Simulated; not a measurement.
# How long does CCSD(T) take for C4H10FPSi?

C4H10FPSi (SMILES FC1CCC[SiH]1P) has 17 atoms, and is taken here as neutral and with spin multiplicity 1. A run at the CCSD(T)/def2-SVP level (156 basis functions) finished in 41 s, on 4 threads of an Arm Neoverse V1. Every run below took under a minute.

Neighbour distances include: Si–P 2.27 Å, Si–C 1.90 to 1.93 Å, C–F 1.41 Å, C–C 1.52 to 1.54 Å. Single points, computed with an electronic-structure code. Hardware for each run: 4 threads of an Arm Neoverse V1.

| Method | Basis | Energy (hartree) | Correlation energy (hartree) | Wall time | Notes |
| --- | --- | --- | --- | --- | --- |
| MP2 | def2-TZVPP (379 functions) | −887.73512 | −1.20910 | 13 s | 15 frozen orbitals |
| CCSD(T) | def2-SVP (156 functions) | −887.08504 | −1.07529 | 41 s | 15 frozen orbitals |

No ratio is drawn from the two times, since the runs differ in settings.

Another geometry was used too. Neighbour distances include: Si–P 2.23 Å, Si–C 1.91 to 1.93 Å, C–F 1.39 Å, C–C 1.52 to 1.53 Å. Single point, run with an electronic-structure code. Settings: def2-SVP (156 functions); no search from other starts. r²SCAN-D4 took 2.6 s on 4 threads of an Arm Neoverse V1. Result: energy −888.55397 hartree.

The CCSD(T)/def2-SVP run was launched with `dft run input.yaml --threads 4 --pin off --max-ram 7830MiB --events-out events.jsonl --progress --plain --runs-dir runs`.

Times are wall-clock times, each measured once on a shared host, where other jobs can slow it. The program was a development build of December 2026, and later builds may differ in speed. Unless noted, its times include a search for a lower state from other starts. The results hold for the settings shown, and need not be converged.
